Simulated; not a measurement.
# How long does RPA@PBE take for GeNH2O?

GeNH2O (SMILES N#[O+].[GeH2]) has 5 atoms, and is taken here with a charge of +1 and with spin multiplicity 1. A run at the RPA@PBE/def2-TZVP level (122 basis functions) needed 23 s, on 1 thread of an Intel Xeon at 2.7 GHz.

Neighbour distances: N–O 1.06 Å, Ge–H 1.59 Å. No bond of normal length joins NO and GeH2, which come within 2.60 Å. Single points, computed with an electronic-structure code. Settings: def2-TZVP (122 functions). Each one ran with 1 thread of an Intel Xeon at 2.7 GHz.

| Method | Energy (hartree) | Correlation energy (hartree) | Wall time | Notes |
| --- | --- | --- | --- | --- |
| BLYP | −2207.82986 | – | 5.1 s |  |
| PBE-D4 | −2207.32886 | – | 7.5 s |  |
| HF | −2205.44314 | – | 3.3 s |  |
| B3LYP | −2207.81342 | – | 4.5 s |  |
| HSE06 | −2207.34911 | – | 13 s |  |
| r²SCAN50-D3(BJ)-ATM | −2207.57886 | – | 6.0 s |  |
| MP2 | −2206.08461 | −0.64143 | 4.2 s | 11 frozen orbitals |
| RPA@PBE | −2206.41253 | −1.04281 | 23 s | 11 frozen orbitals |

No ratio to PBE-D4 is drawn for the higher levels, because of searches for a lower state.

The RPA@PBE run was launched with `dft run molecule.yaml --threads 1 --pin off --max-ram 2610MiB --events-out events.jsonl --progress --plain --runs-dir runs`.

Each time is the wall time of a single run on a host shared with other jobs, which makes it rough. The program was a development build of December 2026, and later builds may differ in speed. Unless noted, its times include a search for a lower state from other starts. The results hold for the settings shown, and need not be converged.
